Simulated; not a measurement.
# Timings for C4Be: PBE, CCSD(T) and more

C4Be has 5 atoms, and is taken here as neutral and with spin multiplicity 1. A run at the CCSD(T)/def2-TZVPP level (143 basis functions) needed 9.0 s, on 4 threads of an Arm Neoverse V1, building on an earlier run. Every run below took under ten seconds.

Neighbour distances: C–C 1.25 to 1.41 Å, Be–C 1.74 to 1.76 Å. Single points, run with an electronic-structure code. Settings: no search from other starts. Hardware for each run: 4 threads of an Arm Neoverse V1.

| Method | Basis | Energy (hartree) | Correlation energy (hartree) | HOMO–LUMO gap (eV) | Wall time | Notes |
| --- | --- | --- | --- | --- | --- | --- |
| PBE-D4 | def2-TZVP (143 functions) | −166.75701 | – | 2.56 | 0.80 s | started from an earlier run |
| B97M-V | def2-TZVP (143 functions) | −167.00705 | – | 2.75 | 3.1 s | started from an earlier run |
| r²SCAN-D4 | def2-TZVP (143 functions) | −166.87485 | – | 2.90 | 1.7 s | started from an earlier run |
| HF | STO-3G (25 functions) | −163.67842 | – | 9.72 | 0.10 s |  |
| BHLYP-D4 | def2-TZVP (143 functions) | −166.86855 | – | 5.97 | 1.1 s | started from an earlier run |
| CAM-B3LYP-D4 | def2-TZVP (143 functions) | −166.86541 | – | 6.55 | 1.1 s | started from an earlier run |
| LC-ωPBE | def2-TZVP (143 functions) | −166.80390 | – | 9.06 | 1.0 s | started from an earlier run |
| B2PLYP | def2-TZVP (143 functions) | −166.83551 | – | – | 1.5 s | 4 frozen orbitals; started from an earlier run |
| MP2 | def2-TZVP (143 functions) | −166.55634 | −0.65653 | – | 0.85 s | 4 frozen orbitals; started from an earlier run |
| RPA@PBE | def2-TZVP (143 functions) | −166.89060 | −1.03823 | – | 1.5 s | 4 frozen orbitals; started from an earlier run |
| CCSD(T) | def2-TZVPP (143 functions) | −166.60560 | −0.70579 | – | 9.0 s | 4 frozen orbitals; started from an earlier run |

No ratio to PBE-D4/def2-TZVP is drawn for the higher levels, because of different settings or a start from an earlier run.

The CCSD(T)/def2-TZVPP run was launched with `dft run in.yaml --threads 4 --pin off --events-out ev --progress --plain --max-ram 3916MiB`.

Times are wall-clock times, each measured once on a shared host, where other jobs can slow it. The program was a development build of December 2026, and later builds may differ in speed. Results belong to these settings; their convergence is not shown here.
